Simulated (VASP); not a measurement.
# How long does r²SCAN take for Na5RuSO2?

The system is a crystal of composition Na5RuSO2. A run at the r²SCAN level (9 atoms, 7×7×4 k mesh) finished in 13 min in VASP, with 1 MPI rank on an Intel Xeon.

Starting cell: 9 atoms, space group P4/mmm, edges of 4.598, 4.598 and 8.057 Å, angles of 90°, 18.93 Å³ per atom. Relaxation of cell and atoms, computed with VASP 6.6.1. Settings: plane waves to 600 eV with PAW (Na_pv, O, Ru_pv, S); a 7×7×4 k mesh; no spin polarisation. PBE took 48 min with 1 MPI rank on an AMD EPYC (Zen 3). Result: relaxed volume 20.19 Å³/atom, no gap.

Another cell: 9 atoms, space group P4/mmm, edges of 4.621, 4.621 and 8.097 Å, angles of 90°, 19.21 Å³ per atom. Single point with forces and stress, computed with VASP 6.6.1. Settings: plane waves to 660 eV with PAW (Na_pv, O, Ru_pv, S); a 7×7×4 k mesh; no spin polarisation. r²SCAN took 13 min with 1 MPI rank on an Intel Xeon. Result: no gap, pressure 2.3 GPa, largest force 3.053 eV/Å.

The forces show that the atoms are well away from equilibrium. The time of r²SCAN includes a first step with PBE, which took 3.9 min.

Each step of the r²SCAN run was launched with `mpirun -np 1 vasp_std > vasp.out`.

Each time is the wall time of a single run on a host shared with other jobs, which makes it rough. Results belong to these settings; their convergence is not shown here.
